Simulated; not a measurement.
# What PBE and r²SCAN0 cost for C2H3ClO2S

C2H3ClO2S (SMILES OC(O)=C(S)Cl) has 9 atoms, and is taken here as neutral and with spin multiplicity 1. A geometry optimisation at the r²SCAN0-D4/def2-SVP level (107 basis functions) finished in 78 s, on 1 thread of an Arm Neoverse V1.

Neighbour distances at the start include: C–Cl 1.79 Å, C–S 1.74 Å, C–O 1.34 to 1.35 Å, C–C 1.37 Å. Geometry optimisations, computed with an electronic-structure code. Settings: def2-SVP (107 functions). Each run used 1 thread of an Arm Neoverse V1.
- PBE-D4: 26 s; energy −1085.79867 hartree, dipole 2.31 D
- r²SCAN0-D4: 78 s; energy −1086.18243 hartree, dipole 2.56 D

No cost ratio is given, because of possibly different numbers of steps.

The r²SCAN0-D4 run was launched with `dft run input.yaml --threads 1 --pin off --max-ram 2560MiB --backend cpu --events-out ev --progress --plain --runs-dir out`.

Times are wall-clock times, each measured once on a shared host, where other jobs can slow it. The times of the program are those of a development build of December 2026. Unless noted, its times include a search for a lower state from other starts. The results hold for the settings shown, and need not be converged.
